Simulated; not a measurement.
# How long does CCSD(T) take for C2H6GaNa?

C2H6GaNa (SMILES [CH3][Ga]([CH3])[Na]) has 10 atoms, and is taken here as neutral and with spin multiplicity 1. A run at the CCSD(T)/def2-SVP level (105 basis functions) needed 24 s, on 1 thread of an Arm Neoverse V1. Every run below took under a minute.

Neighbour distances: Na–Ga 2.83 Å, Ga–C 2.03 Å, C–H 1.09 to 1.10 Å. Single points, computed with an electronic-structure code. Hardware for each run: 1 thread of an Arm Neoverse V1.
- PBE0 (def2-TZVPD, 217 functions; also forces): 17 s; energy −2166.53750 hartree, HOMO–LUMO gap 3.13 eV, dipole 5.92 D
- MP2 (def2-TZVPP, 226 functions; 12 frozen orbitals): 14 s; energy −2165.11492 hartree, correlation energy −0.76687 hartree
- CCSD(T) (def2-SVP, 105 functions; 12 frozen orbitals): 24 s; energy −2164.51730 hartree, correlation energy −0.56635 hartree

No ratio to PBE0/def2-TZVPD is drawn for MP2/def2-TZVPP or CCSD(T)/def2-SVP, since the runs differ in settings.

Another geometry was used too. Neighbour distances: Na–Ga 2.68 Å, Ga–C 2.08 Å, C–H 1.10 Å. Single point, computed with an electronic-structure code. Settings: def2-SVP (105 functions); no search from other starts. r²SCAN-D4 took 4.8 s on 1 thread of an Arm Neoverse V1. Result: energy −2166.50175 hartree.

The CCSD(T)/def2-SVP run was launched with `dft run input.yaml --threads 1 --pin off --max-ram 2610MiB --events-out events.jsonl --progress --plain --runs-dir runs`.

Each time is the wall time of a single run on a shared host, where other jobs can slow it. The program was a development build of December 2026, and later builds may differ in speed. Unless noted, its times include a search for a lower state from other starts. Results belong to these settings; their convergence is not shown here.
